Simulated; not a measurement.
# Ge2H6O at 2 levels of theory: results, times and hardware

Ge2H6O has 9 atoms, and is taken here as neutral and with spin multiplicity 1. A geometry optimisation at the PBE0/def2-SVP level (108 basis functions) needed 13 s, on one NVIDIA H100 GPU and 1 thread of an AMD EPYC 7R13 (Zen 3). Every run below took under a minute.

Neighbour distances at the start: Ge–Ge 2.76 Å, Ge–O 1.73 to 1.78 Å, Ge–H 1.49 to 1.61 Å. Geometry optimisations, computed with an electronic-structure code. Settings: def2-SVP (108 functions).
- PBE-D4: 6.0 s on 4 threads of an Arm Neoverse V1; energy −4231.54473 hartree, dipole 0.97 D
- PBE0: 13 s on one NVIDIA H100 GPU and 1 thread of an AMD EPYC 7R13 (Zen 3); energy −4231.65686 hartree, dipole 0.95 D

No ratio is drawn from the two times, since the runs differ in hardware and settings.

The PBE0 run was launched with `dft run in.yaml --threads 1 --pin off --events-out ev --progress --plain --max-ram 16896MiB --backend cuda --devices 0, --max-vram 18GiB`.

Each time is the wall time of a single run on a shared host, where other jobs can slow it. Other jobs may have used the GPU too. The program was a development build of December 2026, and later builds may differ in speed. Unless noted, its times include a search for a lower state from other starts. The results hold for the settings shown, and need not be converged.
